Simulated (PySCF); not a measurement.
C6H7BFO2: results and run times by method

C6H7BFO2 (SMILES O[BH-](O)c1ccccc1F) has 17 atoms, and is taken here with a charge of −1 and with spin multiplicity 1. An NMR calculation at the PBE0/pcSseg-1 level (205 basis functions) finished in 30 s in PySCF, on 1 thread of an Arm Neoverse V1. Every run below took under a minute.

Neighbour distances include: C–F 1.37 Å, B–O 1.47 to 1.48 Å, C–C 1.39 to 1.40 Å, B–C 1.66 Å. NMR calculation, run with PySCF 2.14.0 (with in-house routines). Settings: pcSseg-1 (205 functions); density fitting. PBE0 took 30 s on 1 thread of an Arm Neoverse V1. Result: mean C shielding 43.7 ppm, mean H shielding 27.00 ppm, HOMO–LUMO gap 5.20 eV.

The geometry is the same as above. Single point, computed with PySCF 2.14.0 (with in-house routines). Settings: ma-def2-SVP (215 functions); density fitting; continuum solvent, dichloromethane. ωB97X-D3(BJ) took 17 s on 1 thread of an Arm Neoverse V1. Result: energy −508.01376 hartree, HOMO–LUMO gap 9.80 eV.

Times are wall-clock times, each measured once on a host shared with other jobs, which makes it rough. Results belong to these settings; their convergence is not shown here.
